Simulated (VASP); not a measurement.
# The cost of calculations on GdIn

The system is a crystal of composition GdIn. A relaxation of cell and atoms at the r²SCAN level (2 atoms, 5×5×5 k mesh) took 16 min in VASP, with 1 MPI rank on an AMD EPYC (Zen 5).

Starting cell: 2 atoms, space group Pm-3m, edges of 3.830 Å, angles of 90°, 28.09 Å³ per atom. Relaxations of cell and atoms, computed with VASP 6.6.1. Further output: populations. Settings: spin-polarised.

| Method | Basis | k mesh | Relaxed volume (Å³/atom) | Gap (eV) | Net moment (μB) | Wall time | Hardware |
| --- | --- | --- | --- | --- | --- | --- | --- |
| LDA | PAW (Gd, In_d), 600 eV | 11×11×11 | 25.31 | none | 7.10 | 26 min | 1 MPI rank, AMD EPYC (Zen 3) |
| PBEsol | PAW (Gd, In_d), 600 eV | 11×11×11 | 26.16 | none | 7.11 | 14 min | 1 MPI rank, AMD EPYC (Zen 5) |
| r²SCAN | PAW (Gd, In_d), 800 eV | 5×5×5 | 27.35 | none | 7.28 | 16 min | 1 MPI rank, AMD EPYC (Zen 5) |

No ratio to LDA is drawn for r²SCAN, since the runs differ in hardware and settings. The time of r²SCAN includes a first relaxation with PBE, which took 8.4 min.

Each step of the r²SCAN run was launched with `mpirun -np 1 vasp_std > vasp.out`.

Times are wall-clock times, each measured once on a host shared with other jobs, which makes it rough. The results hold for the settings shown, and need not be converged.
